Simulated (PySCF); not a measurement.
# C3H3LuS6 at 3 levels of theory: results, times and hardware

C3H3LuS6 has 13 atoms, and is taken here as neutral and with spin multiplicity 1. A run at the TPSS level (198 basis functions) took 32 s in PySCF, on 4 threads of an Arm Neoverse N1, building on an earlier run.

Neighbour distances: Lu–S 2.73 Å, Lu–C 3.01 Å, C–S 1.68 Å, C–H 1.10 Å. Single points with forces, computed with PySCF 2.14.0. Settings: Lu lcecp-1-SVP with ECP60, S def2-SVP, C def2-SVP, H def2-SVP (198 functions); density fitting; 14 f electrons in the core, outside the multiplicity; started from an earlier run. Each run used 4 threads of an Arm Neoverse N1.

| Method | Energy (hartree) | HOMO–LUMO gap (eV) | Wall time |
| --- | --- | --- | --- |
| PBE | −2543.48805 | 2.81 | 22 s |
| revPBE | −2544.20870 | 2.85 | 22 s |
| TPSS | −2544.81517 | 3.01 | 32 s |

No ratio to PBE is drawn for TPSS, because of a start from an earlier run.

The TPSS run was launched with `OMP_NUM_THREADS=4 python run.py`.

Times are wall-clock times, each measured once on a host shared with other jobs, which makes it rough. Results belong to these settings; their convergence is not shown here.
